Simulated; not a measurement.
# The cost of calculations on Si3H4BrF

Si3H4BrF (SMILES F[Si][SiH2][SiH2]Br) has 9 atoms, and is taken here as neutral and with spin multiplicity 1. A run at the r²SCAN-D4/def2-SVP level (120 basis functions) took 2.2 s, on 2 threads of an Intel Xeon Platinum 8375C (Ice Lake). Every run below took under ten seconds.

Neighbour distances: Si–Br 2.26 Å, Si–Si 2.30 to 2.32 Å, Si–F 1.65 Å, Si–H 1.46 to 1.48 Å. Single points, run with an electronic-structure code. Each run used 2 threads of an Intel Xeon Platinum 8375C (Ice Lake).
- r²SCAN-D4 (def2-SVP, 120 functions; no search from other starts): 2.2 s; energy −3544.11866 hartree, HOMO–LUMO gap 1.96 eV
- HF (STO-3G, 54 functions): 0.49 s; energy −3501.87738 hartree

No ratio is drawn from the two times, since the runs differ in settings.

The r²SCAN-D4/def2-SVP run was launched with `dft run input.yaml --threads 2 --pin off --max-ram 4350MiB --events-out events.jsonl --progress --plain --runs-dir runs`.

Times are wall-clock times, each measured once on a host shared with other jobs, which makes it rough. The times of the program are those of a development build of December 2026. Unless noted, its times include a search for a lower state from other starts. The results hold for the settings shown, and need not be converged.
